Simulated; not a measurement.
# The cost of calculations on ZrH2O2ICl

ZrH2O2ICl (SMILES [OH][Zr]([OH])([Cl])[I]) has 7 atoms, and is taken here as neutral and with spin multiplicity 1. A run at the CCSD(T)/def2-TZVPP level (238 basis functions) took 5.4 min, on 4 threads of an Arm Neoverse V2. Every run below took under ten minutes.

Neighbour distances: Zr–I 2.74 Å, Zr–Cl 2.35 Å, Zr–O 1.89 Å, O–H 0.95 Å. Single points, run with an electronic-structure code. Settings: core potential. Each one ran with 4 threads of an Arm Neoverse V2.

| Method | Basis | Energy (hartree) | Correlation energy (hartree) | HOMO–LUMO gap (eV) | Dipole (D) | Wall time | Notes |
| --- | --- | --- | --- | --- | --- | --- | --- |
| LDA | def2-TZVPP (238 functions) | −953.91742 | – | 4.13 | – | 1.3 s |  |
| BLYP-D4 | def2-TZVPP (238 functions) | −956.90845 | – | 4.12 | – | 2.6 s |  |
| B97M-V | def2-TZVPP (238 functions) | −956.83004 | – | 4.67 | – | 11 s |  |
| r²SCAN-D4 | def2-TZVPP (238 functions) | −957.04380 | – | 4.63 | 4.02 | 6.0 s | also forces |
| BHLYP-D4 | def2-TZVPP (238 functions) | −956.79664 | – | 7.97 | – | 3.8 s |  |
| HSE06-D4 | def2-TZVPP (238 functions) | −956.67691 | – | 5.32 | – | 3.5 s |  |
| PBE0-D4 | def2-TZVPP (238 functions) | −956.69409 | – | 6.08 | – | 3.2 s |  |
| PBE-QIDH | def2-TZVPP (238 functions) | −956.37825 | – | – | – | 6.5 s | 11 frozen orbitals |
| MP2 | def2-QZVPP (407 functions) | −955.79771 | −1.79630 | – | – | 14 s | 11 frozen orbitals |
| RPA@PBE | def2-TZVPP (238 functions) | −956.05182 | −2.15518 | – | – | 6.5 s | 11 frozen orbitals |
| CCSD(T) | def2-TZVPP (238 functions) | −955.52462 | −1.54855 | – | – | 5.4 min | 11 frozen orbitals |

At the same numerical settings on the same kind of machine, PBE-QIDH/def2-TZVPP took about 5.0 times as long as LDA/def2-TZVPP, RPA@PBE/def2-TZVPP about 5.0 times and CCSD(T)/def2-TZVPP about 250 times. No ratio to LDA/def2-TZVPP is drawn for r²SCAN-D4/def2-TZVPP or MP2/def2-QZVPP, since the runs differ in settings.

The CCSD(T)/def2-TZVPP run was launched with `dft run in.yaml --threads 4 --pin off --events-out ev --progress --plain --max-ram 10444MiB`.

Each time is the wall time of a single run on a shared host, where other jobs can slow it. The times of the program are those of a development build of December 2026. Unless noted, its times include a search for a lower state from other starts. The results hold for the settings shown, and need not be converged.
